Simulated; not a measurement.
# Timings for C6H5NO: r²SCAN, CCSD(T) and more

C6H5NO (SMILES N#CC1=CCC(O)=C1) has 13 atoms, and is taken here as neutral and with spin multiplicity 1. A run at the CCSD(T)/def2-SVP level (137 basis functions) finished in 40 s, on 2 threads of an Intel Xeon at 2.7 GHz. Every run below took under a minute.

Neighbour distances include: C–O 1.34 Å, C–N 1.17 Å, C–C 1.36 to 1.50 Å, O–H 0.97 Å. Single points, run with an electronic-structure code. Each one ran with 2 threads of an Intel Xeon at 2.7 GHz.

| Method | Basis | Energy (hartree) | Correlation energy (hartree) | Wall time | Notes |
| --- | --- | --- | --- | --- | --- |
| MP2 | def2-TZVPP (318 functions) | −360.88233 | −1.36197 | 17 s | 8 frozen orbitals |
| CCSD(T) | def2-SVP (137 functions) | −360.31153 | −1.20098 | 40 s | 8 frozen orbitals |

No cost ratio is given, since the runs differ in settings.

Another geometry was used too. Neighbour distances include: C–O 1.35 Å, C–N 1.15 Å, C–C 1.34 to 1.50 Å, O–H 0.96 Å. Single point, run with an electronic-structure code. Settings: def2-SVP (137 functions); no search from other starts. r²SCAN-D4 took 2.3 s on 2 threads of an Intel Xeon at 2.7 GHz. Result: energy −361.09911 hartree, HOMO–LUMO gap 3.39 eV.

The CCSD(T)/def2-SVP run was launched with `dft run input.yaml --threads 2 --pin off --max-ram 5220MiB --events-out events.jsonl --progress --plain --runs-dir runs`.

Each time is the wall time of a single run on a host shared with other jobs, which makes it rough. The times of the program are those of a development build of December 2026. Unless noted, its times include a search for a lower state from other starts. Results belong to these settings; their convergence is not shown here.
